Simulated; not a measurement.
# What MP2 and CCSD(T) cost for C2HNaSi

C2HNaSi (SMILES [NaH-][C]=C=[Si]) has 5 atoms, and is taken here with a charge of −1 and with spin multiplicity 2. A run at the CCSD(T)/def2-SVPD level (90 basis functions) took 8.1 s, on 2 threads of an Arm Neoverse V1. Every run below took under a minute.

Neighbour distances: Si–C 1.77 Å, Na–C 2.39 Å, C–C 1.27 Å, Na–H 2.02 Å. Single points, computed with an electronic-structure code. Settings: unrestricted. Each run used 2 threads of an Arm Neoverse V1.
- MP2 (def2-TZVPPD, 174 functions; 8 frozen orbitals): 11 s; energy −527.58763 hartree, correlation energy −0.56028 hartree
- CCSD(T) (def2-SVPD, 90 functions; 8 frozen orbitals): 8.1 s; energy −527.18306 hartree, correlation energy −0.39972 hartree

No ratio is drawn from the two times, since the runs differ in settings.

The CCSD(T)/def2-SVPD run was launched with `dft run input.yaml --threads 2 --pin off --max-ram 4350MiB --events-out events.jsonl --progress --plain --runs-dir runs`.

Times are wall-clock times, each measured once on a shared host, where other jobs can slow it. The program was a development build of December 2026, and later builds may differ in speed. Unless noted, its times include a search for a lower state from other starts. The results hold for the settings shown, and need not be converged.
